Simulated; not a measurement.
# Si2NHF: results and run times by method

Si2NHF (SMILES F[SiH]1N=[Si-]1) has 5 atoms, and is taken here with a charge of −1 and with spin multiplicity 1. A run at the CCSD(T)/def2-SVPD level (99 basis functions) finished in 5.7 s, on 1 thread of an Intel Xeon 6975P-C (Granite Rapids).

Neighbour distances: Si–Si 2.27 Å, Si–F 1.70 Å, Si–N 1.72 to 1.76 Å, Si–H 1.51 Å. Single points, computed with an electronic-structure code. Each one ran with 1 thread of an Intel Xeon 6975P-C (Granite Rapids).
- MP2 (def2-TZVPPD, 190 functions; 12 frozen orbitals): 4.2 s; energy −733.15740 hartree, correlation energy −0.69747 hartree
- CCSD(T) (def2-SVPD, 99 functions; 12 frozen orbitals): 5.7 s; energy −732.68500 hartree, correlation energy −0.61807 hartree

No cost ratio is given, since the runs differ in settings.

Another geometry was used too. Neighbour distances: Si–Si 2.22 Å, Si–F 1.72 Å, Si–N 1.72 to 1.75 Å, Si–H 1.49 Å. Single point, computed with an electronic-structure code. Settings: def2-SVPD (99 functions); no search from other starts. r²SCAN-D4 took 1.4 s on 1 thread of an Intel Xeon 6975P-C (Granite Rapids). Result: energy −733.83732 hartree, HOMO–LUMO gap 2.07 eV.

The highest filled level lies above zero in at least one run, where the extra charge is then held only by the finite basis.

The CCSD(T)/def2-SVPD run was launched with `dft run input.yaml --threads 1 --pin off --max-ram 2610MiB --events-out events.jsonl --progress --plain --runs-dir runs`.

Times are wall-clock times, each measured once on a host shared with other jobs, which makes it rough. The program was a development build of December 2026, and later builds may differ in speed. Unless noted, its times include a search for a lower state from other starts. The results hold for the settings shown, and need not be converged.
